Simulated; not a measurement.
# What r²SCAN and CCSD(T) cost for CH7OSbSi

CH7OSbSi (SMILES C[SiH2][O][SbH2]) has 11 atoms, and is taken here as neutral and with spin multiplicity 1. A run at the CCSD(T)/def2-SVP level (107 basis functions) needed 13 s, on 2 threads of an Arm Neoverse V1. Every run below took under a minute.

Neighbour distances include: Sb–O 2.00 Å, Si–O 1.67 Å, Si–C 1.87 Å, Sb–H 1.73 Å. Single points, computed with an electronic-structure code. Settings: core potential. Each run used 2 threads of an Arm Neoverse V1.

| Method | Basis | Energy (hartree) | Correlation energy (hartree) | HOMO–LUMO gap (eV) | Dipole (D) | Wall time | Notes |
| --- | --- | --- | --- | --- | --- | --- | --- |
| PBE0 | def2-TZVPD (239 functions) | −647.13809 | – | 6.33 | 1.69 | 9.9 s | also forces |
| MP2 | def2-TZVPP (252 functions) | −646.00736 | −0.89779 | – | – | 7.2 s | 11 frozen orbitals |
| CCSD(T) | def2-SVP (107 functions) | −645.47164 | −0.62470 | – | – | 13 s | 11 frozen orbitals |

No ratio to PBE0/def2-TZVPD is drawn for MP2/def2-TZVPP or CCSD(T)/def2-SVP, since the runs differ in settings.

Another geometry was used too. Neighbour distances include: Sb–O 1.94 Å, Si–O 1.62 Å, Si–C 1.89 Å, Sb–H 1.71 Å. Single point, run with an electronic-structure code. Settings: def2-SVP (107 functions); no search from other starts; core potential. r²SCAN-D4 took 2.1 s on 2 threads of an Arm Neoverse V1. Result: energy −647.12987 hartree.

The CCSD(T)/def2-SVP run was launched with `dft run input.yaml --threads 2 --pin off --max-ram 4350MiB --events-out events.jsonl --progress --plain --runs-dir runs`.

Times are wall-clock times, each measured once on a host shared with other jobs, which makes it rough. The program was a development build of December 2026, and later builds may differ in speed. Unless noted, its times include a search for a lower state from other starts. Results belong to these settings; their convergence is not shown here.
